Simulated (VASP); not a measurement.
# How long does r²SCAN take for Y3Sn?

The system is a crystal of composition Y3Sn. A run at the r²SCAN level (4 atoms, 7×7×7 k mesh) took 12 min in VASP, with 1 MPI rank on an AMD EPYC (Zen 5).

Cell: 4 atoms, space group I4/mmm, edges of 6.219 Å, angles of 135.8°, 135.8° and 64.3°, 28.85 Å³ per atom. Single points with forces and stress, computed with VASP 6.6.1. Settings: no spin polarisation.

| Method | Basis | k mesh | Gap (eV) | Pressure (GPa) | Wall time | Hardware |
| --- | --- | --- | --- | --- | --- | --- |
| LDA | PAW (Sn_d, Y_sv), 520 eV | 8×8×8 | none | −4.6 | 2.7 min | 1 MPI rank, Intel Xeon 6975P-C (Granite Rapids) |
| r²SCAN | PAW (Sn_d, Y_sv), 550 eV | 7×7×7 | none | −0.2 | 12 min | 1 MPI rank, AMD EPYC (Zen 5) |

No cost ratio is given, since the runs differ in hardware and settings. The time of r²SCAN includes a first step with PBE, which took 2.8 min. A busy host probably lengthened the run of LDA.

Each step of the r²SCAN run was launched with `mpirun -np 1 vasp_std > vasp.out`.

Times are wall-clock times, each measured once on a host shared with other jobs, which makes it rough. Results belong to these settings; their convergence is not shown here.
